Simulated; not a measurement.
# Timings for SiN2S: HF and r²SCAN

SiN2S (SMILES N1=N[S+]=[Si-]1) has 4 atoms, and is taken here as neutral and with spin multiplicity 1. A run at the r²SCAN-D4/def2-SVP level (64 basis functions) took 1.1 s, on 1 thread of an Intel Xeon 6975P-C (Granite Rapids). Every run below took under ten seconds.

Neighbour distances: Si–S 2.44 Å, N–S 1.64 Å, Si–N 1.74 Å, N–N 1.26 Å. Single points, run with an electronic-structure code. Each one ran with 1 thread of an Intel Xeon 6975P-C (Granite Rapids).

| Method | Basis | Energy (hartree) | HOMO–LUMO gap (eV) | Wall time | Notes |
| --- | --- | --- | --- | --- | --- |
| r²SCAN-D4 | def2-SVP (64 functions) | −796.65960 | 1.03 | 1.1 s | no search from other starts |
| HF | STO-3G (28 functions) | −786.12675 | – | 0.14 s |  |

No ratio is drawn from the two times, since the runs differ in settings.

The r²SCAN-D4/def2-SVP run was launched with `dft run input.yaml --threads 1 --pin off --max-ram 2610MiB --events-out events.jsonl --progress --plain --runs-dir runs`.

Each time is the wall time of a single run on a host shared with other jobs, which makes it rough. The program was a development build of December 2026, and later builds may differ in speed. Unless noted, its times include a search for a lower state from other starts. The results hold for the settings shown, and need not be converged.
